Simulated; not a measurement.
# How long does r²SCAN take for CH3BClLiSi?

CH3BClLiSi (SMILES [Li][SiH]=CBCl) has 8 atoms, and is taken here as neutral and with spin multiplicity 1. A run at the r²SCAN-D4/def2-SVP level (88 basis functions) took 6.9 s, on 1 thread of an AMD EPYC (Zen 3). Every run below took under ten seconds.

Neighbour distances include: B–Cl 1.75 Å, Si–C 1.82 Å, Li–Si 2.43 Å, B–C 1.48 Å. Single points, computed with an electronic-structure code. Each one ran with 1 thread of an AMD EPYC (Zen 3).
- r²SCAN-D4 (def2-SVP, 88 functions; no search from other starts): 6.9 s; energy −821.57800 hartree
- HF (STO-3G, 36 functions): 0.98 s; energy −811.01525 hartree

No cost ratio is given, since the runs differ in settings.

The r²SCAN-D4/def2-SVP run was launched with `dft run input.yaml --threads 1 --pin off --max-ram 2610MiB --events-out events.jsonl --progress --plain --runs-dir runs`.

Times are wall-clock times, each measured once on a shared host, where other jobs can slow it. The times of the program are those of a development build of December 2026. Unless noted, its times include a search for a lower state from other starts. The results hold for the settings shown, and need not be converged.
